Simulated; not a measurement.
# What HF and r²SCAN cost for InGeSi2H

InGeSi2H (SMILES [Si]1=[SiH-]2[In+][Ge]=12) has 5 atoms, and is taken here as neutral and with spin multiplicity 1. A run at the r²SCAN-D4/def2-SVP level (99 basis functions) took 2.1 s, on 1 thread of an Intel Xeon 6975P-C (Granite Rapids). Every run below took under ten seconds.

Neighbour distances include: In–Ge 2.81 Å, In–Si 2.73 Å, Ge–Si 2.28 to 2.42 Å, Si–Si 2.44 Å. Single points, computed with an electronic-structure code. Each one ran with 1 thread of an Intel Xeon 6975P-C (Granite Rapids).
- r²SCAN-D4 (def2-SVP, 99 functions; no search from other starts; core potential): 2.1 s; energy −2846.27260 hartree, HOMO–LUMO gap 1.76 eV
- HF (STO-3G, 64 functions): 1.2 s; energy −8306.24985 hartree

No cost ratio is given, since the runs differ in settings.

The r²SCAN-D4/def2-SVP run was launched with `dft run input.yaml --threads 1 --pin off --max-ram 2610MiB --events-out events.jsonl --progress --plain --runs-dir runs`.

Each time is the wall time of a single run on a shared host, where other jobs can slow it. The times of the program are those of a development build of December 2026. Unless noted, its times include a search for a lower state from other starts. The results hold for the settings shown, and need not be converged.
